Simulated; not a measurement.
# Timings for C2H8O2Si: PBE and r²SCAN

C2H8O2Si (SMILES OCC(O)[SiH3]) has 13 atoms, and is taken here as neutral and with spin multiplicity 1. A geometry optimisation at the r²SCAN-D4/6-31G level (65 basis functions) took 37 s, on 1 thread of an Arm Neoverse V1. Every run below took under a minute.

Neighbour distances at the start include: Si–C 1.91 Å, C–O 1.38 to 1.43 Å, C–C 1.52 Å, Si–H 1.44 to 1.51 Å. Geometry optimisations, computed with an electronic-structure code.

| Method | Basis | Energy (hartree) | Dipole (D) | Wall time | Hardware | Notes |
| --- | --- | --- | --- | --- | --- | --- |
| PBE | def2-SVP (114 functions) | −520.24699 | 1.64 | 17 s | 2 threads, Intel Xeon Platinum 8488C (Sapphire Rapids) |  |
| r²SCAN-D4 | 6-31G (65 functions) | −520.65349 | 2.49 | 37 s | 1 thread, Arm Neoverse V1 | no search from other starts |

No ratio is drawn from the two times, since the runs differ in hardware and settings.

The r²SCAN-D4/6-31G run was launched with `dft run input.yaml --threads 1 --pin off --max-ram 2048MiB --backend cpu --events-out ev --progress --plain --runs-dir out`.

Times are wall-clock times, each measured once on a host shared with other jobs, which makes it rough. The times of the program are those of a development build of December 2026. Unless noted, its times include a search for a lower state from other starts. The results hold for the settings shown, and need not be converged.
